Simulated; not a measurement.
What PBEsol and HSE06 cost for SiC

The system is a periodic cell of composition SiC. A run at the HSE06 level (96 atoms, 1×1×1 k mesh) finished in 21 s, on one NVIDIA GB300 GPU and 8 threads of an Arm Neoverse V2. Every run below took under a minute.

Cell: 96 atoms, space group P1, edges of 9.234, 10.663 and 10.076 Å, angles of 90°, 10.33 Å³ per atom. Single points with forces, populations and analysis of states, run with an electronic-structure code. Settings: plane waves to 420 eV with PAW; a 1×1×1 k mesh; no spin polarisation. Each run used one NVIDIA GB300 GPU and 8 threads of an Arm Neoverse V2.

Method  Gap (eV)  Largest force (eV/Å)  Wall time  Notes
PBEsol  0.47      21.516                2.9 s      also stress
HSE06   –         22.062                21 s

No cost ratio is given, since the runs differ in settings. At one k point in this cell, the results of HSE06 may be off. The forces show that the atoms are well away from equilibrium.

Each time is the wall time of a single run on a shared host, where other jobs can slow it. Other jobs may have used the GPU too. The program was a development build of December 2026, and later builds may differ in speed. Gaps are read on the k mesh, which can miss the band edges. Results belong to these settings; their convergence is not shown here.
